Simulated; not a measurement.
# Timings for CH3ILi: PBE, CCSD(T) and more

CH3ILi has 6 atoms, and is taken here with a charge of +1 and with spin multiplicity 1. A run at the CCSD(T)/def2-TZVPPD level (169 basis functions) needed 27 s, on 2 threads of an Intel Xeon Platinum 8375C (Ice Lake).

Neighbour distances: C–I 2.15 Å, Li–I 2.63 Å, C–H 1.08 to 1.09 Å. Single points, run with an electronic-structure code. Settings: core potential. Each run used 2 threads of an Intel Xeon Platinum 8375C (Ice Lake).

| Method | Basis | Energy (hartree) | Correlation energy (hartree) | HOMO–LUMO gap (eV) | Wall time | Notes |
| --- | --- | --- | --- | --- | --- | --- |
| PBE-D4 | def2-TZVPPD (169 functions) | −344.86107 | – | – | 1.4 s |  |
| revPBE-D4 | def2-TZVPPD (169 functions) | −344.99222 | – | – | 1.6 s |  |
| B97M-V | def2-TZVPPD (169 functions) | −344.96529 | – | – | 5.5 s |  |
| r²SCAN-D4 | def2-TZVPPD (169 functions) | −345.04055 | – | – | 2.5 s |  |
| B3LYP-D4 | def2-TZVPPD (169 functions) | −345.06466 | – | – | 2.4 s |  |
| HSE06-D4 | def2-TZVPPD (169 functions) | −344.89437 | – | – | 2.2 s |  |
| PBE0-D4 | def2-TZVPPD (169 functions) | −344.89957 | – | 6.55 | 1.9 s |  |
| B2PLYP | def2-TZVPPD (169 functions) | −344.74308 | – | – | 3.9 s | 5 frozen orbitals |
| MP2 | def2-QZVPPD (288 functions) | −344.46103 | −0.89414 | – | 8.0 s | 5 frozen orbitals |
| CCSD(T) | def2-TZVPPD (169 functions) | −344.28521 | −0.72242 | – | 27 s | 5 frozen orbitals |

With matching settings and hardware, PBE0-D4/def2-TZVPPD took about 1.3 times as long as PBE-D4/def2-TZVPPD, B2PLYP/def2-TZVPPD about 2.7 times and CCSD(T)/def2-TZVPPD about 18 times. No ratio to PBE-D4/def2-TZVPPD is drawn for MP2/def2-QZVPPD, since the runs differ in settings.

The CCSD(T)/def2-TZVPPD run was launched with `dft run in.yaml --threads 2 --pin off --events-out ev --progress --plain --max-ram 5222MiB`.

Times are wall-clock times, each measured once on a host shared with other jobs, which makes it rough. The times of the program are those of a development build of December 2026. Unless noted, its times include a search for a lower state from other starts. Results belong to these settings; their convergence is not shown here.
